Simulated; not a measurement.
# How long does r²SCAN take for SnSi2H3O?

SnSi2H3O (SMILES O=[Si]=[SnH][SiH2]) has 7 atoms, and is taken here as neutral and with spin multiplicity 2. A run at the r²SCAN-D4/def2-SVP level (91 basis functions) took 3.9 s, on 2 threads of an Intel Xeon Platinum 8259CL (Cascade Lake). Every run below took under a minute.

Neighbour distances: Sn–Si 2.52 to 2.67 Å, Si–O 1.51 Å, Sn–H 1.82 Å, Si–H 1.47 Å. Single points, computed with an electronic-structure code. Settings: unrestricted. Each run used 2 threads of an Intel Xeon Platinum 8259CL (Cascade Lake).

| Method | Basis | Energy (hartree) | Wall time | Notes |
| --- | --- | --- | --- | --- |
| r²SCAN-D4 | def2-SVP (91 functions) | −869.99377 | 3.9 s | no search from other starts; core potential |
| HF | STO-3G (53 functions) | −6609.95553 | 11 s |  |

No ratio is drawn from the two times, since the runs differ in settings. ⟨S²⟩ of the unrestricted determinant reaches 1.37, against 0.75 for a pure spin state.

The r²SCAN-D4/def2-SVP run was launched with `dft run input.yaml --threads 2 --pin off --max-ram 4350MiB --events-out events.jsonl --progress --plain --runs-dir runs`.

Times are wall-clock times, each measured once on a shared host, where other jobs can slow it. The program was a development build of December 2026, and later builds may differ in speed. Unless noted, its times include a search for a lower state from other starts. Results belong to these settings; their convergence is not shown here.
